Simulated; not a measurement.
# How long does r²SCAN take for AlSnH4F?

AlSnH4F has 7 atoms, and is taken here as neutral and with spin multiplicity 1. A run at the r²SCAN-D4/def2-SVP level (78 basis functions) needed 3.6 s, on 1 thread of an Intel Xeon at 2.5 GHz (Skylake/Cascade Lake). Every run below took under ten seconds.

Neighbour distances: Al–Sn 2.54 Å, Al–F 1.65 Å, Sn–H 1.83 Å. No bond of normal length joins AlSnH2F, H and H, which come within 0.82 Å. Single points, run with an electronic-structure code. Each one ran with 1 thread of an Intel Xeon at 2.5 GHz (Skylake/Cascade Lake).
- r²SCAN-D4 (def2-SVP, 78 functions; no search from other starts; core potential): 3.6 s; energy −558.82306 hartree
- HF (STO-3G, 45 functions): 1.5 s; energy −6302.56920 hartree

No cost ratio is given, since the runs differ in settings.

The r²SCAN-D4/def2-SVP run was launched with `dft run input.yaml --threads 1 --pin off --max-ram 2610MiB --events-out events.jsonl --progress --plain --runs-dir runs`.

Each time is the wall time of a single run on a host shared with other jobs, which makes it rough. The program was a development build of December 2026, and later builds may differ in speed. Unless noted, its times include a search for a lower state from other starts. The results hold for the settings shown, and need not be converged.
